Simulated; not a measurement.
What PBE and PBE0 cost for C8H10GeO2Ru

C8H10GeO2Ru has 22 atoms, and is taken here with a charge of +1 and with spin multiplicity 2. A run at the PBE0-D4/def2-SVP level (253 basis functions) took 26 s, on 4 threads of an Arm Neoverse V2. Every run below took under a minute.

Neighbour distances include: Ru–Ge 2.47 Å, Ru–C 1.85 to 2.29 Å, C–O 1.16 Å, C–C 1.43 to 1.50 Å. Single points, computed with an electronic-structure code. Settings: def2-SVP (253 functions); unrestricted; no search from other starts; core potential. Each one ran with 4 threads of an Arm Neoverse V2.

Method     Energy (hartree)  Wall time  Notes
PBE-D4     −2631.64216       11 s       started from an earlier run
r²SCAN-D4  −2632.23665       22 s       started from an earlier run
PBE0-D4    −2631.65239       26 s

No ratio to PBE-D4 is drawn for r²SCAN-D4 or PBE0-D4, because of different settings or a start from an earlier run.

The PBE0-D4 run was launched with:
    dft run in.yaml --threads 4 --pin off --events-out ev --progress --plain --max-ram 6963MiB

Each time is the wall time of a single run on a shared host, where other jobs can slow it. The program was a development build of December 2026, and later builds may differ in speed. The results hold for the settings shown, and need not be converged.
